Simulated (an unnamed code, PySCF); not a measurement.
# CHCl at 15 levels of theory: results, times and hardware

CHCl has 3 atoms, and is taken here as neutral and with spin multiplicity 1. A run at the CCSD(T)/def2-TZVPPD level (105 basis functions) finished in PySCF, on 1 thread of an Arm Neoverse V2.

Neighbour distances: C–Cl 1.68 Å, C–H 1.11 Å. Single points, computed with the unnamed code. Settings: cc-pVDZ (37 functions).

| Method | Energy (hartree) | Correlation energy (hartree) | Wall time | Hardware | Notes |
| --- | --- | --- | --- | --- | --- |
| LDA | −496.90307 | – | 0.80 s | 1 thread, AMD EPYC 7R13 (Zen 3) | unrestricted |
| PBE | −498.53283 | – | 1.6 s | 1 thread, AMD EPYC 7R13 (Zen 3) | unrestricted |
| r²SCAN | −498.72029 | – | 4.2 s | 1 thread, AMD EPYC 7R13 (Zen 3) | unrestricted |
| HF | −497.83747 | – | 0.34 s | 1 thread, AMD EPYC 7R13 (Zen 3) | unrestricted |
| B3LYP | −498.78983 | – | 1.5 s | 1 thread, AMD EPYC 7R13 (Zen 3) | unrestricted |
| PBE0 | −498.57373 | – | 1.8 s | 1 thread, AMD EPYC 7R13 (Zen 3) | unrestricted |
| ωB97M-V | −498.73247 | – | 3.4 s | 1 thread, AMD EPYC 7R13 (Zen 3) | unrestricted |
| B2PLYP | −498.58307 | – | 1.5 s | 1 thread, AMD EPYC 7R13 (Zen 3) | 6 frozen orbitals; unrestricted |
| RPA@PBE | −498.23268 | −0.41698 | 2.1 s | 1 thread, AMD EPYC 7R13 (Zen 3) | 6 frozen orbitals; unrestricted |
| CCSD(T) | −498.11247 | −0.27499 | 1.8 s | 1 thread, AMD EPYC 7R13 (Zen 3) | 6 frozen orbitals; unrestricted |
| CCSDT(Q) | −498.11543 | −0.28875 | 3.0 s | 1 thread, AMD EPYC 7R13 (Zen 3) | 6 frozen orbitals |
| CCSDTQ | −498.11538 | −0.28870 | 14 s | 1 × NVIDIA H100 + 2 threads, AMD EPYC 7R13 (Zen 3) | 6 frozen orbitals |

No ratio to PBE is drawn for the higher levels, because of different hardware or settings or searches for a lower state. ⟨S²⟩ of the unrestricted determinant reaches 0.60, against 0.00 for a pure spin state. The T1 diagnostic reaches 0.075, so coupled cluster is less dependable here than usual.

Another geometry was used too. Neighbour distances: C–Cl 1.63 Å, C–H 1.07 Å. Single points, computed with PySCF 2.14.0. Each run used 1 thread of an Arm Neoverse V2.

| Method | Basis | Energy (hartree) | Correlation energy (hartree) | HOMO–LUMO gap (eV) | Dipole (D) | Notes |
| --- | --- | --- | --- | --- | --- | --- |
| PBE | def2-TZVPPD (105 functions) | −498.54027 | – | 0.40 | 1.60 |  |
| r²SCAN | def2-TZVPPD (105 functions) | −498.72060 | – | 0.94 | 1.60 |  |
| PBE0 | def2-TZVPPD (105 functions) | −498.57729 | – | 2.94 | 1.59 |  |
| B2PLYP | def2-TZVPPD (105 functions) | −498.61553 | – | – | – | 6 frozen orbitals |
| MP2 | STO-3G (15 functions) | −492.40927 | −0.04461 | – | – | 6 frozen orbitals |
| CISD | STO-3G (15 functions) | −492.42911 | −0.06444 | – | – | 6 frozen orbitals |
| CCSD(T) | def2-TZVPPD (105 functions) | −498.20861 | −0.37627 | – | – | 6 frozen orbitals |
| CCSDT(Q) | STO-3G (15 functions) | −492.43385 | −0.06919 | – | – | 6 frozen orbitals |

The geometry is the same as just above. Single points, run with the unnamed code. Settings: STO-3G (15 functions). Each one ran with 1 thread of an Arm Neoverse V1.

| Method | Energy (hartree) | Wall time | Notes |
| --- | --- | --- | --- |
| PBE | −492.94456 | 0.68 s |  |
| full CI | −492.43387 | 0.36 s | 6 frozen orbitals |

No ratio is drawn from the two times, because of a very short run.

The CCSD(T)/def2-TZVPPD run was launched with `OMP_NUM_THREADS=1 python job.py`.

Times are wall-clock times, each measured once on a shared host, where other jobs can slow it. Other jobs may have used the GPU too. The unnamed code was a development build of December 2026, and later builds may differ in speed. Unless noted, its times include a search for a lower state from other starts. Results belong to these settings; their convergence is not shown here.
